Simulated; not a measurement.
Timings for CH4AlO: PBE, CCSD(T) and more

CH4AlO (SMILES [CH2][AlH][OH]) has 7 atoms, and is taken here as neutral and with spin multiplicity 2. A run at the CCSD(T)/def2-TZVPP level (160 basis functions) took 59 s, on 2 threads of an Arm Neoverse V2. Every run below took under five minutes.

Neighbour distances include: Al–O 1.70 Å, Al–C 1.92 Å, Al–H 1.58 Å, O–H 0.96 Å. Single points, computed with an electronic-structure code. Settings: def2-TZVPP (160 functions); unrestricted. Each run used 2 threads of an Arm Neoverse V2.

Method     Energy (hartree)  Correlation energy (hartree)  Wall time  Notes
PBE-D4     −357.94021        –                             2.1 s
r²SCAN-D4  −358.13176        –                             4.9 s
B3LYP-D4   −358.25336        –                             2.8 s
PBE0-D4    −357.97187        –                             2.5 s
ωB97M-V    −358.15094        –                             9.0 s
CCSD(T)    −357.56433        −0.50983                      59 s       7 frozen orbitals

No ratio to PBE-D4 is drawn for the higher levels, because of different settings or searches for a lower state.

Another geometry was used too. Neighbour distances include: Al–O 1.71 Å, Al–C 1.92 Å, Al–H 1.59 Å, O–H 0.96 Å. Single points, computed with an electronic-structure code. Settings: def2-TZVP (123 functions); unrestricted. Hardware for each run: 1 thread of an Arm Neoverse V1.

Method  Energy (hartree)  Correlation energy (hartree)  Wall time  Notes
PBE     −357.93427        –                             3.6 s
HF      −357.05121        –                             1.6 s
MP2     −357.50443        −0.45322                      1.9 s      7 frozen orbitals

No ratio to PBE is drawn for MP2, because of searches for a lower state.

The CCSD(T)/def2-TZVPP run was launched with:
    dft run in.yaml --threads 2 --pin off --events-out ev --progress --plain --max-ram 4352MiB

Times are wall-clock times, each measured once on a host shared with other jobs, which makes it rough. The program was a development build of December 2026, and later builds may differ in speed. Unless noted, its times include a search for a lower state from other starts. The results hold for the settings shown, and need not be converged.
